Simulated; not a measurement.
What LDA and CCSD(T) cost for Mg3O3

Mg3O3 has 6 atoms, and is taken here with a charge of +1 and with spin multiplicity 2. A run at the CCSD(T)/def2-SVP level (96 basis functions) needed 30 s, on 4 threads of an AMD EPYC 7B13 (Zen 3), building on an earlier run. Every run below took under a minute.

Neighbour distances: Mg–Mg 2.77 to 2.80 Å, Mg–O 1.94 to 2.03 Å, O–O 1.54 Å. Single points, run with an electronic-structure code. Settings: unrestricted; no search from other starts; started from an earlier run. Each one ran with 4 threads of an AMD EPYC 7B13 (Zen 3).

Method     Basis                      Energy (hartree)  Correlation energy (hartree)  Wall time  Notes
LDA        def2-TZVP (189 functions)  −821.42004        –                             2.6 s
BLYP-D4    def2-TZVP (189 functions)  −825.84598        –                             3.8 s
B97M-V     def2-TZVP (189 functions)  −825.62312        –                             10 s
r²SCAN-D4  def2-TZVP (189 functions)  −825.65016        –                             5.5 s
PBE0-D4    def2-TZVP (189 functions)  −825.26646        –                             6.5 s
MP2        def2-TZVP (189 functions)  −824.61134        −1.28915                      5.5 s      6 frozen orbitals
CCSD(T)    def2-SVP (96 functions)    −823.50949        −0.68166                      30 s       6 frozen orbitals

No ratio to LDA/def2-TZVP is drawn for the higher levels, because of different settings or a start from an earlier run.

The CCSD(T)/def2-SVP run was launched with:
    dft run in.yaml --threads 4 --pin off --events-out ev --progress --plain --max-ram 4787MiB

Each time is the wall time of a single run on a host shared with other jobs, which makes it rough. The times of the program are those of a development build of December 2026. The results hold for the settings shown, and need not be converged.
